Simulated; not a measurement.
# What PBE and RPA@PBE cost for C4H3FeO4P

C4H3FeO4P (SMILES [O+]#[C][Fe-5]([PH3+])([C]#[O+])([C]#[O+])[C]#[O+]) has 13 atoms, and is taken here as neutral and with spin multiplicity 1. A run at the RPA@PBE/def2-TZVPP level (396 basis functions) needed 4.6 s, on one NVIDIA H100 GPU and 4 threads of an AMD EPYC 7R13 (Zen 3). Every run below took under five minutes.

Neighbour distances: Fe–P 2.20 Å, Fe–C 1.77 to 1.78 Å, C–O 1.14 Å, P–H 1.41 Å. Single points, computed with an electronic-structure code. Each one ran with one NVIDIA H100 GPU and 4 threads of an AMD EPYC 7R13 (Zen 3).

| Method | Basis | Energy (hartree) | Correlation energy (hartree) | HOMO–LUMO gap (eV) | Dipole (D) | Wall time | Notes |
| --- | --- | --- | --- | --- | --- | --- | --- |
| LDA | def2-TZVPP (396 functions) | −2053.34981 | – | 3.33 | – | 3.8 s |  |
| BLYP-D4 | def2-TZVPP (396 functions) | −2060.57045 | – | 3.28 | – | 3.5 s |  |
| B97M-V | def2-TZVPP (396 functions) | −2060.03835 | – | 3.68 | – | 3.4 s |  |
| r²SCAN-D4 | def2-TZVPP (396 functions) | −2060.26222 | – | 3.73 | 3.76 | 4.8 s | also forces |
| HSE06-D4 | def2-TZVPP (396 functions) | −2059.59037 | – | 4.93 | – | 3.0 s |  |
| PBE0-D4 | def2-TZVPP (396 functions) | −2059.62511 | – | 5.71 | – | 3.9 s |  |
| r²SCANh-D4 | def2-TZVPP (396 functions) | −2060.18045 | – | 4.66 | – | 3.7 s |  |
| PBE-QIDH | def2-TZVPP (396 functions) | −2059.40448 | – | – | – | 5.0 s | 18 frozen orbitals |
| MP2 | def2-QZVPP (716 functions) | −2058.80453 | −2.91116 | – | – | 7.5 s | 18 frozen orbitals |
| RPA@PBE | def2-TZVPP (396 functions) | −2059.38809 | −3.76133 | – | – | 4.6 s | 18 frozen orbitals |

No ratio to LDA/def2-TZVPP is drawn for the higher levels, because of different settings or a GPU on a shared host.

Another geometry was used too. Neighbour distances: Fe–P 2.19 Å, Fe–C 1.77 to 1.78 Å, C–O 1.14 to 1.15 Å, P–H 1.42 Å. Single points, run with an electronic-structure code. Each run used 8 threads of an AMD EPYC 7R43 (Zen 3).

| Method | Basis | Energy (hartree) | Dipole (D) | Wall time | Notes |
| --- | --- | --- | --- | --- | --- |
| PBE-D4 | def2-TZVPP (396 functions) | −2059.68789 | 3.48 | 3.6 s | also forces |
| CCSD(T) | def2-SVP (157 functions) | −2057.00169 | – | 59 s |  |

No cost ratio is given, since the runs differ in settings.

The RPA@PBE/def2-TZVPP run was launched with `dft run in.yaml --threads 4 --pin off --events-out ev --progress --plain --max-ram 66560MiB --backend cuda --devices 0, --max-vram 37GiB`.

Each time is the wall time of a single run on a host shared with other jobs, which makes it rough. Other jobs may have used the GPU too. The times of the program are those of a development build of December 2026. Unless noted, its times include a search for a lower state from other starts. Results belong to these settings; their convergence is not shown here.
